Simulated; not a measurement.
# The cost of calculations on CH8Si2

CH8Si2 has 11 atoms, and is taken here with a charge of +1 and with spin multiplicity 2. A run at the PBE0-D4/def2-TZVP level (153 basis functions) finished in 4.2 s, on 4 threads of an Intel Xeon at 2.5 GHz, building on an earlier run.

Neighbour distances: Si–Si 2.35 Å, Si–C 1.89 Å, Si–H 1.50 Å, C–H 1.10 Å. Single points, computed with an electronic-structure code. Settings: def2-TZVP (153 functions); unrestricted; no search from other starts; started from an earlier run. Hardware for each run: 4 threads of an Intel Xeon at 2.5 GHz.
- PBE-D4: 3.0 s; energy −621.20281 hartree
- r²SCAN-D4: 4.9 s; energy −621.48357 hartree
- PBE0-D4: 4.2 s; energy −621.26823 hartree

No ratio to PBE-D4 is drawn for r²SCAN-D4 or PBE0-D4, because of a start from an earlier run.

The PBE0-D4 run was launched with `dft run in.yaml --threads 4 --pin off --events-out ev --progress --plain --max-ram 3916MiB`.

Times are wall-clock times, each measured once on a host shared with other jobs, which makes it rough. The program was a development build of December 2026, and later builds may differ in speed. The results hold for the settings shown, and need not be converged.
